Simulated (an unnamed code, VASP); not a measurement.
The cost of calculations on Si15C17

The system is a supercell of composition Si15C17 with a charge of +1 per cell. A run at the HSE06 level (32 atoms, 1×1×1 shifted k mesh) finished in 26 min in VASP, with 1 MPI rank on a virtual AMD Turin.

Cell: 32 atoms, edges of 6.188, 6.188 and 10.129 Å, angles of 90°, 90° and 120°, 10.50 Å³ per atom. Single points with forces, computed with the unnamed code. Settings: a 1×1×1 shifted k mesh; spin-polarised; total moment held. Each one ran with one NVIDIA H100 GPU and 2 threads of an AMD EPYC 7R13 (Zen 3).

Method  Basis                         Gap (eV)  Largest force (eV/Å)  Net moment (μB)
LDA     PAW (an earlier set), 420 eV  0.11      0.098                 1.00
PBE     PAW (an earlier set), 550 eV  0.14      0.033                 1.00
r²SCAN  PAW (an earlier set), 500 eV  0.22      0.290                 1.00

No ratio to PBE is drawn for r²SCAN, since the runs differ in settings.

Another structure of this composition: 32 atoms, edges of 7.586 Å, angles of 109.5°, 10.50 Å³ per atom. Single points with forces, stress and populations, computed with VASP 6.6.1. Settings: plane waves to 520 eV with PAW (C, Si); spin-polarised; total moment held.

Method  k mesh         Largest force (eV/Å)  Net moment (μB)  Wall time  Hardware                                                 Notes
PBE     1×1×1          0.655                 1.00             3.6 min    1 MPI rank, Intel Xeon Platinum 8481C (Sapphire Rapids)
HSE06   1×1×1 shifted  0.130                 1.00             26 min     1 MPI rank, virtual AMD Turin                            PRECFOCK = Fast; also field gradients

No cost ratio is given, since the runs differ in hardware and settings. The time of HSE06 includes a first step with PBE, which took 2.7 min. A busy host probably lengthened the run of HSE06.

Each step of the HSE06 run was launched with:
    mpirun -np 1 vasp_std > vasp.out

Times are wall-clock times, each measured once on a host shared with other jobs, which makes it rough. Gaps lie between the cell's highest filled and lowest empty level on the k mesh. The 1×1×1 mesh is coarse, and a denser one would cost more. The results hold for the settings shown, and need not be converged.
